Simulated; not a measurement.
# The cost of calculations on Al2SnAsH2

Al2SnAsH2 has 6 atoms, and is taken here as neutral and with spin multiplicity 2. A run at the r²SCAN-D4/def2-SVP level (104 basis functions) took 5.4 s, on 2 threads of an Intel Xeon Platinum 8259CL (Cascade Lake). Every run below took under a minute.

Neighbour distances include: Sn–As 2.70 Å, Al–Sn 2.60 to 2.64 Å, Al–As 2.32 Å, Al–Al 2.75 Å. Single points, run with an electronic-structure code. Settings: unrestricted. Hardware for each run: 2 threads of an Intel Xeon Platinum 8259CL (Cascade Lake).
- r²SCAN-D4 (def2-SVP, 104 functions; no search from other starts; core potential): 5.4 s; energy −2935.82892 hartree
- HF (STO-3G, 65 functions): 17 s; energy −8651.67628 hartree

No cost ratio is given, since the runs differ in settings. ⟨S²⟩ of the unrestricted determinant reaches 0.98, against 0.75 for a pure spin state.

The r²SCAN-D4/def2-SVP run was launched with `dft run input.yaml --threads 2 --pin off --max-ram 4350MiB --events-out events.jsonl --progress --plain --runs-dir runs`.

Each time is the wall time of a single run on a host shared with other jobs, which makes it rough. The program was a development build of December 2026, and later builds may differ in speed. Unless noted, its times include a search for a lower state from other starts. Results belong to these settings; their convergence is not shown here.
